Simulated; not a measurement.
# Timings for Ge2H4O2: PBE, PBE0 and more

Ge2H4O2 has 8 atoms, and is taken here with a charge of +1 and with spin multiplicity 2. A run at the PBE0-D4/def2-TZVP level (182 basis functions) took 3.6 s, on 4 threads of an Intel Xeon 6975P-C (Granite Rapids), building on an earlier run. Every run below took under ten seconds.

Neighbour distances: Ge–Ge 2.62 Å, Ge–O 1.83 Å, Ge–H 1.55 Å. Single points, computed with an electronic-structure code. Settings: def2-TZVP (182 functions); unrestricted; no search from other starts; started from an earlier run. Hardware for each run: 4 threads of an Intel Xeon 6975P-C (Granite Rapids).
- PBE-D4: 1.6 s; energy −4305.84303 hartree
- r²SCAN-D4: 3.1 s; energy −4306.53360 hartree
- PBE0-D4: 3.6 s; energy −4305.92673 hartree

No ratio to PBE-D4 is drawn for r²SCAN-D4 or PBE0-D4, because of a start from an earlier run.

The PBE0-D4 run was launched with `dft run in.yaml --threads 4 --pin off --events-out ev --progress --plain --max-ram 3916MiB`.

Times are wall-clock times, each measured once on a host shared with other jobs, which makes it rough. The program was a development build of December 2026, and later builds may differ in speed. The results hold for the settings shown, and need not be converged.
